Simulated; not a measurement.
# The cost of calculations on CH4BMgN

CH4BMgN (SMILES C=[N+]1[BH2-][Mg]1) has 8 atoms, and is taken here as neutral and with spin multiplicity 1. A run at the r²SCAN-D4/def2-SVP level (80 basis functions) took 2.5 s, on 2 threads of an Intel Xeon at 2.5 GHz (Skylake/Cascade Lake). Every run below took under ten seconds.

Neighbour distances include: Mg–N 2.27 Å, Mg–B 2.09 Å, C–N 1.27 Å, B–N 1.48 Å. Single points, run with an electronic-structure code. Each one ran with 2 threads of an Intel Xeon at 2.5 GHz (Skylake/Cascade Lake).
- r²SCAN-D4 (def2-SVP, 80 functions; no search from other starts): 2.5 s; energy −319.86966 hartree, HOMO–LUMO gap 1.60 eV
- HF (STO-3G, 28 functions): 0.40 s; energy −314.86055 hartree

No cost ratio is given, since the runs differ in settings.

The r²SCAN-D4/def2-SVP run was launched with `dft run input.yaml --threads 2 --pin off --max-ram 4350MiB --events-out events.jsonl --progress --plain --runs-dir runs`.

Each time is the wall time of a single run on a host shared with other jobs, which makes it rough. The times of the program are those of a development build of December 2026. Unless noted, its times include a search for a lower state from other starts. Results belong to these settings; their convergence is not shown here.
